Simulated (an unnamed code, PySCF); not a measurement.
# C5H12Si at 5 levels of theory: results, times and hardware

C5H12Si (SMILES CC1C[SiH](C)C1) has 18 atoms, and is taken here as neutral and with spin multiplicity 1. A run at the CCSD(T)/def2-SVP level (148 basis functions) finished in 27 s in the unnamed code, on 4 threads of an Arm Neoverse V1.

Neighbour distances: Si–C 1.88 to 1.90 Å, C–C 1.52 to 1.56 Å, Si–H 1.50 Å, C–H 1.10 to 1.11 Å. NMR calculations, run with PySCF 2.14.0 (with in-house routines). Settings: pcSseg-1 (169 functions); density fitting. Hardware for each run: 1 thread of an Arm Neoverse V1.
- KT3: mean C shielding 160.1 ppm, mean H shielding 30.05 ppm, HOMO–LUMO gap 6.89 eV
- PBE0 (continuum solvent, water): mean C shielding 164.3 ppm, mean H shielding 30.00 ppm, HOMO–LUMO gap 8.93 eV

Another geometry was used too. Neighbour distances: Si–C 1.89 to 1.91 Å, C–C 1.53 to 1.57 Å, Si–H 1.51 Å, C–H 1.11 Å. Single points, computed with the unnamed code. Each run used 4 threads of an Arm Neoverse V1.
- MP2 (def2-TZVPP, 365 functions; 10 frozen orbitals): 9.9 s; energy −486.33129 hartree, correlation energy −0.99776 hartree
- CCSD(T) (def2-SVP, 148 functions; 10 frozen orbitals): 27 s; energy −485.94265 hartree, correlation energy −0.92376 hartree

No cost ratio is given, since the runs differ in settings.

Another geometry was used too. Neighbour distances: Si–C 1.90 to 1.91 Å, C–C 1.52 to 1.55 Å, Si–H 1.47 Å, C–H 1.09 Å. Single point, computed with the unnamed code. Settings: def2-SVP (148 functions); no search from other starts. r²SCAN-D4 took 2.4 s on 4 threads of an Arm Neoverse V1. Result: energy −486.85371 hartree.

The CCSD(T)/def2-SVP run was launched with `dft run input.yaml --threads 4 --pin off --max-ram 7830MiB --events-out events.jsonl --progress --plain --runs-dir runs`.

Times are wall-clock times, each measured once on a host shared with other jobs, which makes it rough. The unnamed code was a development build of December 2026, and later builds may differ in speed. Unless noted, its times include a search for a lower state from other starts. Results belong to these settings; their convergence is not shown here.
